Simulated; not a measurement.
# CH3F3Sn: results and run times by method

CH3F3Sn has 8 atoms, and is taken here as neutral and with spin multiplicity 1. A run at the r²SCAN-D4/def2-SVP level (97 basis functions) took 1.0 s, on 2 threads of an Intel Xeon Platinum 8488C (Sapphire Rapids). Every run below took under ten seconds.

Neighbour distances: Sn–F 2.09 to 2.10 Å, C–F 1.39 Å, C–H 1.09 Å. No bond of normal length joins CH3F and SnF2, which come within 2.71 Å. Single points, run with an electronic-structure code. Each run used 2 threads of an Intel Xeon Platinum 8488C (Sapphire Rapids).

| Method | Basis | Energy (hartree) | Wall time | Notes |
| --- | --- | --- | --- | --- |
| r²SCAN-D4 | def2-SVP (97 functions) | −553.45828 | 1.0 s | no search from other starts; core potential |
| HF | STO-3G (50 functions) | −6296.48481 | 0.36 s |  |

No cost ratio is given, since the runs differ in settings.

The r²SCAN-D4/def2-SVP run was launched with `dft run input.yaml --threads 2 --pin off --max-ram 4350MiB --events-out events.jsonl --progress --plain --runs-dir runs`.

Each time is the wall time of a single run on a shared host, where other jobs can slow it. The program was a development build of December 2026, and later builds may differ in speed. Unless noted, its times include a search for a lower state from other starts. The results hold for the settings shown, and need not be converged.
